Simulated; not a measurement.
How long does PBE0 take for C5H6OS?

C5H6OS (SMILES C#CC1COC1S) has 13 atoms, and is taken here as neutral and with spin multiplicity 3, which need not be its ground state. A run at the PBE0/def2-SVPD level (198 basis functions) took 2.1 min, on 2 threads of an AMD EPYC (Zen 3).

Neighbour distances include: C–S 1.83 Å, C–O 1.43 Å, C–C 1.21 to 1.56 Å, S–H 1.35 Å. Single point, computed with an electronic-structure code. Settings: def2-SVPD (198 functions); unrestricted. PBE0 took 2.1 min on 2 threads of an AMD EPYC (Zen 3). Result: energy −666.49341 hartree.

Another geometry was used too. Neighbour distances include: C–S 1.82 Å, C–O 1.41 to 1.43 Å, C–C 1.20 to 1.55 Å, S–H 1.33 Å. Single point, computed with an electronic-structure code. Settings: def2-SVP (132 functions); unrestricted; no search from other starts. r²SCAN-D4 took 49 s on 2 threads of an AMD EPYC (Zen 3). Result: energy −666.73428 hartree.

The PBE0/def2-SVPD run was launched with:
    dft run input.yaml --threads 2 --pin off --max-ram 5220MiB --events-out events.jsonl --progress --plain --runs-dir runs

Each time is the wall time of a single run on a host shared with other jobs, which makes it rough. The program was a development build of December 2026, and later builds may differ in speed. Unless noted, its times include a search for a lower state from other starts. Results belong to these settings; their convergence is not shown here.
